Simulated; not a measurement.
# MgMn2 at 2 levels of theory: results, times and hardware

The system is a crystal of composition MgMn2. A relaxation of cell and atoms at the r²SCAN level (6 atoms, 6×6×6 k mesh) finished in 2.8 min, on 1 thread of an Arm Neoverse V2.

Starting cell: 6 atoms, space group Fd-3m, edges of 5.035 Å, angles of 60°, 15.04 Å³ per atom. Relaxation of cell and atoms, computed with an electronic-structure code. Further output: populations. Settings: plane waves to 500 eV with PAW; a 6×6×6 k mesh; spin-polarised. r²SCAN took 2.8 min on 1 thread of an Arm Neoverse V2. Result: relaxed volume 17.59 Å³/atom, no gap, net moment 14.59 μB.

Starting cell: 6 atoms, space group Fd-3m, edges of 4.761 Å, angles of 60°, 12.72 Å³ per atom. Relaxation of cell and atoms, computed with an electronic-structure code. Settings: plane waves to 420 eV with PAW; a 10×10×10 k mesh; no spin polarisation. PBEsol took 59 s on 1 thread of an Arm Neoverse N1. Result: relaxed volume 12.73 Å³/atom, no gap.

The r²SCAN run was launched with `dft run input.yaml --threads 1 --pin off --max-ram 2560MiB --backend cpu --events-out ev --progress --plain --runs-dir out`.

Each time is the wall time of a single run on a shared host, where other jobs can slow it. The times of the program are those of a development build of December 2026. With spin, its times can include a search for a lower state. Some runs may not have reached the lowest state. Results belong to these settings; their convergence is not shown here.
